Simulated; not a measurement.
# The cost of calculations on CH2Cl2FSi

CH2Cl2FSi (SMILES F[Si](Cl)CCl) has 7 atoms, and is taken here as neutral and with spin multiplicity 2. A run at the CCSD(T)/def2-SVP level (92 basis functions) needed 11 s, on 2 threads of an Intel Xeon 6975P-C (Granite Rapids).

Neighbour distances include: Si–Cl 2.06 Å, C–Cl 1.78 Å, Si–F 1.63 Å, Si–C 1.89 Å. Single points, run with an electronic-structure code. Settings: unrestricted. Each one ran with 2 threads of an Intel Xeon 6975P-C (Granite Rapids).
- PBE0 (def2-TZVPD, 230 functions; also forces): 8.1 s; energy −1348.65332 hartree, dipole 1.32 D
- MP2 (def2-TZVPP, 216 functions; 17 frozen orbitals): 4.8 s; energy −1347.47408 hartree, correlation energy −0.88991 hartree
- CCSD(T) (def2-SVP, 92 functions; 17 frozen orbitals): 11 s; energy −1346.70299 hartree, correlation energy −0.72114 hartree

No ratio to PBE0/def2-TZVPD is drawn for MP2/def2-TZVPP or CCSD(T)/def2-SVP, since the runs differ in settings.

Another geometry was used too. Neighbour distances include: Si–Cl 2.00 Å, C–Cl 1.80 Å, Si–F 1.62 Å, Si–C 1.91 Å. Single point, run with an electronic-structure code. Settings: def2-SVP (92 functions); unrestricted; no search from other starts. r²SCAN-D4 took 1.7 s on 2 threads of an Intel Xeon 6975P-C (Granite Rapids). Result: energy −1348.47194 hartree.

The CCSD(T)/def2-SVP run was launched with `dft run input.yaml --threads 2 --pin off --max-ram 4350MiB --events-out events.jsonl --progress --plain --runs-dir runs`.

Each time is the wall time of a single run on a shared host, where other jobs can slow it. The times of the program are those of a development build of December 2026. Unless noted, its times include a search for a lower state from other starts. The results hold for the settings shown, and need not be converged.
